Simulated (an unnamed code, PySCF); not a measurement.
# How long does PBE0 take for C4H5NS?

C4H5NS (SMILES Nc1cccs1) has 11 atoms, and is taken here as neutral and with spin multiplicity 1. An NMR calculation at the PBE0/pcSseg-2 level (293 basis functions) took 57 s in PySCF, on 1 thread of an AMD EPYC 7R43 (Zen 3).

Neighbour distances include: C–S 1.72 Å, C–N 1.39 Å, C–C 1.36 to 1.42 Å, N–H 1.01 Å. NMR calculations, run with PySCF 2.14.0 (with in-house routines). Settings: pcSseg-2 (293 functions); density fitting. Hardware for each run: 1 thread of an AMD EPYC 7R43 (Zen 3).
- KT3: 76 s; mean C shielding 61.9 ppm, mean H shielding 26.37 ppm, HOMO–LUMO gap 3.86 eV
- B97-2: 47 s; mean C shielding 55.2 ppm, mean H shielding 26.33 ppm, HOMO–LUMO gap 5.47 eV
- PBE0 (also field gradients and fields on a grid): 57 s; mean C shielding 53.1 ppm, mean H shielding 26.18 ppm, HOMO–LUMO gap 5.74 eV
- ωB97X-D: 62 s; mean C shielding 51.1 ppm, mean H shielding 26.32 ppm, HOMO–LUMO gap 9.23 eV

With matching settings and hardware, ωB97X-D took about 0.81 times as long as KT3. A ratio under one can come from fewer iterations or a quieter host. No ratio to KT3 is drawn for PBE0, since the runs differ in settings.

Another geometry was used too. Neighbour distances include: C–S 1.73 to 1.74 Å, C–N 1.38 Å, C–C 1.35 to 1.41 Å, N–H 1.01 Å. Single point, computed with the unnamed code. Settings: def2-SVP (113 functions); no search from other starts. r²SCAN-D4 result: energy −607.93633 hartree.

The r²SCAN-D4/def2-SVP run was launched with `dft run input.yaml --threads 2 --pin off --max-ram 4350MiB --events-out events.jsonl --progress --plain --runs-dir runs`.

Times are wall-clock times, each measured once on a shared host, where other jobs can slow it. The unnamed code was a development build of December 2026. Results belong to these settings; their convergence is not shown here.
